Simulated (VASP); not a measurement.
# Timings for Be27S26F: PBE and r²SCAN

The system is a supercell of composition Be27S26F with a charge of +1 per cell. A run at the r²SCAN level (54 atoms, 2×2×2 k mesh) took 56 min in VASP, with 1 MPI rank on an Intel Xeon Platinum 8488C (Sapphire Rapids).

Cell: 54 atoms, edges of 10.331 Å, angles of 60°, 14.44 Å³ per atom. Single points with forces, stress and field gradients, computed with VASP 6.6.1. Settings: a 2×2×2 k mesh; no spin polarisation.

| Method | Basis | Largest force (eV/Å) | Wall time | Hardware |
| --- | --- | --- | --- | --- |
| PBE | PAW (Be, F, S), 520 eV | 0.500 | 86 s | 1 × NVIDIA H100 + 1 MPI rank, AMD EPYC 7R13 (Zen 3) |
| r²SCAN | PAW (Be, F, S), 580 eV | 0.555 | 56 min | 1 MPI rank, Intel Xeon Platinum 8488C (Sapphire Rapids) |

No ratio is drawn from the two times, since the runs differ in hardware and settings. The forces show that the atoms are well away from equilibrium. The time of r²SCAN includes a first step with PBE, which took 15 min. A busy host probably lengthened the run of PBE.

Each step of the r²SCAN run was launched with `mpirun -np 1 vasp_std > vasp.out`.

Each time is the wall time of a single run on a shared host, where other jobs can slow it. Other jobs may have used the GPU too. Results belong to these settings; their convergence is not shown here.
